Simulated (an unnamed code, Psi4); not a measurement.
# C2H4Sn: results and run times by method

C2H4Sn has 7 atoms, and is taken here as neutral and with spin multiplicity 1. A run at the CCSD(T)/def2-TZVPP level (168 basis functions) took 20 s in the unnamed code, on 4 threads of an Arm Neoverse V2, building on an earlier run.

Neighbour distances: Sn–C 2.08 Å, C–C 1.21 Å, Sn–H 1.70 Å, C–H 1.07 Å. Single points, run with the unnamed code. Settings: core potential. Each run used 4 threads of an Arm Neoverse V2.

| Method | Basis | Energy (hartree) | Correlation energy (hartree) | HOMO–LUMO gap (eV) | Dipole (D) | Wall time | Notes |
| --- | --- | --- | --- | --- | --- | --- | --- |
| BLYP-D4 | def2-TZVP (136 functions) | −292.76752 | – | 6.10 | – | 0.75 s | no search from other starts; started from an earlier run |
| PBE-D4 | def2-TZVP (136 functions) | −292.73417 | – | 6.15 | – | 0.70 s | no search from other starts; started from an earlier run |
| B97M-V | def2-TZVP (136 functions) | −292.85502 | – | 6.60 | – | 2.9 s | no search from other starts; started from an earlier run |
| r²SCAN-D4 | def2-TZVP (136 functions) | −292.87584 | – | 6.64 | 0.23 | 1.6 s | no search from other starts; started from an earlier run; also forces |
| LC-ωPBE | def2-TZVP (136 functions) | −292.82195 | – | 13.03 | – | 0.90 s | no search from other starts; started from an earlier run |
| PBE0-D4 | def2-TZVP (136 functions) | −292.75238 | – | 8.27 | – | 0.85 s | no search from other starts; started from an earlier run |
| r²SCAN0-D4 | def2-TZVP (136 functions) | −292.83816 | – | 8.58 | – | 1.6 s | no search from other starts; started from an earlier run |
| B2PLYP | def2-SVP (74 functions) | −292.38292 | – | – | – | 4.6 s | 6 frozen orbitals; also forces |
| MP2 | def2-TZVP (136 functions) | −291.97938 | −0.62368 | – | – | 0.75 s | 6 frozen orbitals; no search from other starts; started from an earlier run |
| RPA@PBE | def2-TZVP (136 functions) | −292.28312 | −0.96648 | – | – | 1.6 s | 6 frozen orbitals; no search from other starts; started from an earlier run |
| CCSD(T) | def2-TZVPP (168 functions) | −292.03761 | −0.68099 | – | – | 20 s | 6 frozen orbitals; no search from other starts; started from an earlier run |

No ratio to PBE-D4/def2-TZVP is drawn for the higher levels, because of different settings or a start from an earlier run.

Another geometry was used too. Neighbour distances: Sn–C 2.06 Å, C–C 1.20 Å, Sn–H 1.65 Å, C–H 1.05 Å. Single points, computed with Psi4 1.11. Settings: def2-SVP (74 functions); core potential. Each run used 1 thread of an Intel Xeon Platinum 8488C (Sapphire Rapids).

| Method | Energy (hartree) | HOMO–LUMO gap (eV) | Dipole (D) | Notes |
| --- | --- | --- | --- | --- |
| ωB97X-V | −292.70269 | 12.99 | 0.20 |  |
| DSD-PBEP86 | −292.10696 | – | – | 6 frozen orbitals; density fitting for correlation |

The CCSD(T)/def2-TZVPP run was launched with `dft run in.yaml --threads 4 --pin off --events-out ev --progress --plain --max-ram 3916MiB`.

Times are wall-clock times, each measured once on a host shared with other jobs, which makes it rough. The unnamed code was a development build of December 2026, and later builds may differ in speed. Unless noted, its times include a search for a lower state from other starts. Results belong to these settings; their convergence is not shown here.
